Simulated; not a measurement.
The cost of calculations on CH3GeLiSn

CH3GeLiSn (SMILES [CH3][Ge]1=[Sn+][Li-]1) has 7 atoms, and is taken here as neutral and with spin multiplicity 1. A run at the CCSD(T)/def2-TZVP level (161 basis functions) finished in 83 s, on 2 threads of an Arm Neoverse V1. Every run below took under five minutes.

Neighbour distances include: Sn–Ge 2.41 Å, Li–Sn 2.77 Å, Ge–C 2.00 Å, Li–Ge 2.66 Å. Single points, run with an electronic-structure code. Settings: core potential. Hardware for each run: 2 threads of an Arm Neoverse V1.

Method   Basis                       Energy (hartree)  Correlation energy (hartree)  HOMO–LUMO gap (eV)  Dipole (D)  Wall time  Notes
PBE0     def2-TZVPD (191 functions)  −2338.44001       –                             2.78                4.82        7.8 s      also forces
CCSD(T)  def2-TZVP (161 functions)   −2336.60916       −0.82121                      –                   –           83 s       14 frozen orbitals

No ratio is drawn from the two times, since the runs differ in settings.

Another geometry was used too. Neighbour distances include: Sn–Ge 2.35 Å, Li–Sn 2.69 Å, Ge–C 2.04 Å, Li–Ge 2.58 Å. Single point, computed with an electronic-structure code. Settings: def2-SVP (96 functions); no search from other starts; core potential. r²SCAN-D4 took 2.2 s on 2 threads of an Arm Neoverse V1. Result: energy −2338.49192 hartree.

The CCSD(T)/def2-TZVP run was launched with:
    dft run input.yaml --threads 2 --pin off --max-ram 4350MiB --events-out events.jsonl --progress --plain --runs-dir runs

Each time is the wall time of a single run on a host shared with other jobs, which makes it rough. The program was a development build of December 2026, and later builds may differ in speed. Unless noted, its times include a search for a lower state from other starts. The results hold for the settings shown, and need not be converged.
